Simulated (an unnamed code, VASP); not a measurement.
# CaGa2As2: PBEsol and r²SCAN

The system is a crystal of composition CaGa2As2. A relaxation of cell and atoms at the r²SCAN+rVV10 level (10 atoms, 6×6×6 k mesh) took 2.5 min in the unnamed code, on 4 threads of an Arm Neoverse V1.

Starting cell: 10 atoms, space group I4_1/amd, edges of 7.854 Å, angles of 137.2°, 137.2° and 62.2°, 22.13 Å³ per atom. Relaxation of cell and atoms, run with the unnamed code. Settings: plane waves to 500 eV with PAW; a 6×6×6 k mesh; no spin polarisation. r²SCAN+rVV10 took 2.5 min on 4 threads of an Arm Neoverse V1. Result: relaxed volume 22.66 Å³/atom, no gap.

Starting cell: 10 atoms, space group I4_1/amd, edges of 7.328 Å, angles of 129.3°, 129.3° and 74.5°, 22.97 Å³ per atom. Relaxation of cell and atoms, run with VASP 6.6.1. Settings: plane waves to 500 eV with PAW (As, Ca_sv, Ga_d); a 6×6×6 k mesh; no spin polarisation. PBEsol result: relaxed volume 22.18 Å³/atom, no gap.

The r²SCAN+rVV10 run was launched with `dft run input.yaml --threads 4 --pin off --max-ram 4608MiB --backend cpu --events-out ev --progress --plain --runs-dir out`.

Times are wall-clock times, each measured once on a host shared with other jobs, which makes it rough. The times of the unnamed code are those of a development build of December 2026. The results hold for the settings shown, and need not be converged.
